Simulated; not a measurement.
# The cost of calculations on C2H5FN2

C2H5FN2 (SMILES NC=C(N)F) has 10 atoms, and is taken here as neutral and with spin multiplicity 1. A run at the CCSD(T)/def2-TZVPP level (225 basis functions) took 80 s, on 4 threads of an Arm Neoverse V2.

Neighbour distances include: C–F 1.36 Å, C–N 1.39 Å, C–C 1.33 Å, N–H 1.01 Å. Single points, computed with an electronic-structure code. Hardware for each run: 4 threads of an Arm Neoverse V2.

| Method | Basis | Energy (hartree) | Correlation energy (hartree) | HOMO–LUMO gap (eV) | Dipole (D) | Wall time | Notes |
| --- | --- | --- | --- | --- | --- | --- | --- |
| PBE-D4 | def2-TZVPP (225 functions) | −288.34926 | – | 4.65 | 1.66 | 1.6 s | also forces |
| r²SCAN-D4 | def2-TZVPP (225 functions) | −288.51862 | – | 5.21 | 1.69 | 2.9 s | also forces |
| B3LYP-D4 | def2-TZVPP (225 functions) | −288.68081 | – | 6.15 | 1.68 | 2.3 s | also forces |
| PBE0-D4 | def2-TZVPP (225 functions) | −288.35710 | – | 6.72 | – | 1.5 s |  |
| ωB97X-V | def2-TZVPP (225 functions) | −288.57258 | – | 10.89 | – | 4.2 s |  |
| B2PLYP | def2-TZVPP (225 functions) | −288.45614 | – | – | – | 3.0 s | 5 frozen orbitals |
| MP2 | def2-QZVPP (435 functions) | −288.15555 | −1.06756 | – | – | 12 s | 5 frozen orbitals |
| CCSD(T) | def2-TZVPP (225 functions) | −288.13132 | −1.05641 | – | – | 80 s | 5 frozen orbitals |

With matching settings and hardware, r²SCAN-D4/def2-TZVPP took about 1.7 times as long as PBE-D4/def2-TZVPP, and B3LYP-D4/def2-TZVPP about 1.4 times. No ratio to PBE-D4/def2-TZVPP is drawn for the other higher levels, since the runs differ in settings.

The CCSD(T)/def2-TZVPP run was launched with `dft run in.yaml --threads 4 --pin off --events-out ev --progress --plain --max-ram 10444MiB`.

Each time is the wall time of a single run on a shared host, where other jobs can slow it. The times of the program are those of a development build of December 2026. Unless noted, its times include a search for a lower state from other starts. The results hold for the settings shown, and need not be converged.
